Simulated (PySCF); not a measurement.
# How long does PBE0 take for C5H11ClO?

C5H11ClO (SMILES COCCCCCl) has 18 atoms, and is taken here as neutral and with spin multiplicity 1. An NMR calculation at the PBE0/pcSseg-1 level (181 basis functions) took 72 s in PySCF, on 1 thread of an Intel Xeon at 2.5 GHz. Every run below took under five minutes.

Neighbour distances: C–Cl 1.79 Å, C–O 1.40 to 1.41 Å, C–C 1.52 to 1.53 Å, C–H 1.09 to 1.10 Å. NMR calculations, computed with PySCF 2.14.0 (with in-house routines). Settings: density fitting.
- KT2 (6-311G**, 200 functions; also fields on a grid): 1.9 min on 1 thread of an Intel Xeon Platinum 8259CL (Cascade Lake); mean C shielding 140.1 ppm, mean H shielding 29.04 ppm, HOMO–LUMO gap 5.82 eV
- OPBE (pcSseg-1, 181 functions): 54 s on 1 thread of an Intel Xeon Platinum 8259CL (Cascade Lake); mean C shielding 136.4 ppm, mean H shielding 28.74 ppm, HOMO–LUMO gap 5.96 eV
- PBE0 (pcSseg-1, 181 functions): 72 s on 1 thread of an Intel Xeon at 2.5 GHz; mean C shielding 135.2 ppm, mean H shielding 28.84 ppm, HOMO–LUMO gap 8.56 eV

No ratio to KT2/6-311G** is drawn for PBE0/pcSseg-1, since the runs differ in hardware and settings.

Times are wall-clock times, each measured once on a shared host, where other jobs can slow it. Results belong to these settings; their convergence is not shown here.
